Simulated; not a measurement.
# How long does CCSD(T) take for C2H8OSSn?

C2H8OSSn (SMILES C[O][SnH2][S]C) has 13 atoms, and is taken here as neutral and with spin multiplicity 1. A run at the CCSD(T)/def2-TZVPP level (297 basis functions) needed 9.5 s, on one NVIDIA H100 GPU and 2 threads of an AMD EPYC 7R13 (Zen 3). Every run below took under a minute.

Neighbour distances include: Sn–S 2.37 Å, Sn–O 1.97 Å, C–S 1.82 Å, C–O 1.40 Å. Single points, run with an electronic-structure code. Settings: core potential. Each run used one NVIDIA H100 GPU and 2 threads of an AMD EPYC 7R13 (Zen 3).

| Method | Basis | Energy (hartree) | Correlation energy (hartree) | HOMO–LUMO gap (eV) | Dipole (D) | Wall time | Notes |
| --- | --- | --- | --- | --- | --- | --- | --- |
| PBE-D4 | def2-TZVPP (297 functions) | −768.46470 | – | 4.34 | 1.66 | 4.5 s | also forces |
| r²SCAN-D4 | def2-TZVPP (297 functions) | −768.79537 | – | 4.88 | 1.76 | 5.0 s | also forces |
| PBE0-D4 | def2-TZVPP (297 functions) | −768.52101 | – | 6.47 | – | 5.5 s |  |
| ωB97M-V | def2-TZVPP (297 functions) | −768.67842 | – | 10.36 | 1.80 | 8.0 s | also forces |
| ωB97X-V | def2-TZVPP (297 functions) | −768.70260 | – | 10.83 | – | 4.7 s |  |
| B2PLYP | def2-TZVPP (297 functions) | −768.36143 | – | – | – | 9.0 s | 12 frozen orbitals |
| MP2 | def2-QZVPP (563 functions) | −767.61447 | −1.37078 | – | – | 13 s | 12 frozen orbitals |
| CCSD(T) | def2-TZVPP (297 functions) | −767.40797 | −1.18563 | – | – | 9.5 s | 12 frozen orbitals |

No ratio to PBE-D4/def2-TZVPP is drawn for the higher levels, because of different settings or a GPU on a shared host.

The CCSD(T)/def2-TZVPP run was launched with `dft run in.yaml --threads 2 --pin off --events-out ev --progress --plain --max-ram 32768MiB --backend cuda --devices 0, --max-vram 18GiB`.

Times are wall-clock times, each measured once on a shared host, where other jobs can slow it. Other jobs may have used the GPU too. The times of the program are those of a development build of December 2026. Unless noted, its times include a search for a lower state from other starts. Results belong to these settings; their convergence is not shown here.
